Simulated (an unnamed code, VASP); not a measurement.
# WSe2: results and run times by method

The system is a crystal of composition WSe2. A run at the G₀W₀@PBE level (3 atoms, 6×6×2 k mesh) finished in 20 min in the unnamed code, on 2 threads of an Arm Neoverse V2.

Cell: 3 atoms, space group P-6m2, edges of 3.297, 3.297 and 7.184 Å, angles of 90°, 90° and 120°, 22.55 Å³ per atom. Single points, run with the unnamed code. Settings: no spin polarisation.

| Method | Basis | k mesh | Gap (eV) | Pressure (GPa) | Largest force (eV/Å) | Wall time | Hardware | Notes |
| --- | --- | --- | --- | --- | --- | --- | --- | --- |
| PBE | PAW, 420 eV | 6×6×4 | 1.38 | 3.0 | 0.298 | 0.93 s | 4 threads, Intel Xeon Platinum 8375C (Ice Lake) | also forces and stress |
| r²SCAN | PAW, 500 eV | 12×12×4 | 1.50 | 1.1 | 0.024 | 11 s | 2 threads, Arm Neoverse V2 | also forces, stress and bands on a path |
| HF | PAW, 420 eV | 6×6×4 | 6.00 | 2.7 | 0.432 | 1.9 min | 2 threads, Arm Neoverse V2 | also forces, stress and bands on a path |
| HSE06 | PAW, 420 eV | 6×6×4 | 1.90 | −0.8 | 0.234 | 95 s | 2 threads, Arm Neoverse V2 | also forces, stress and bands on a path |
| PBE0 | PAW, 420 eV | 6×6×4 | 2.57 | −0.8 | 0.220 | 96 s | 2 threads, Arm Neoverse V2 | also forces, stress, bands on a path and fields on a grid |
| G₀W₀@PBE | PAW, 420 eV | 6×6×2 | 1.75 | – | – | 20 min | 2 threads, Arm Neoverse V2 | 501 empty bands; screening to 220 eV; contour deformation |

At the same numerical settings on the same kind of machine, HSE06 took about 0.82 times as long as HF. A ratio under one can come from fewer iterations or a quieter host. No ratio to HF is drawn for PBE0 or G₀W₀@PBE, since the runs differ in settings. From PBE to HSE06 the gap goes from 1.38 to 1.90 eV. The 1.75 eV of G₀W₀@PBE is a quasiparticle gap; its starting point has 1.38 eV.

Starting cell: 3 atoms, space group P-6m2, edges of 3.314, 3.314 and 16.992 Å, angles of 90°, 90° and 120°, 53.88 Å³ per atom. Relaxation of the atoms, run with VASP 6.6.1. Settings: plane waves to 520 eV with PAW (Se, W_sv); a 12×12×2 k mesh; no spin polarisation. r²SCAN result: gap 1.65 eV.

The G₀W₀@PBE run was launched with `dft run input.yaml --threads 2 --pin off --max-ram 2211MiB --backend cpu --events-out ev --progress --plain --runs-dir out`.

Times are wall-clock times, each measured once on a shared host, where other jobs can slow it. The unnamed code was a development build of December 2026, and later builds may differ in speed. Gaps are read on the k mesh, which can miss the band edges. The results hold for the settings shown, and need not be converged.
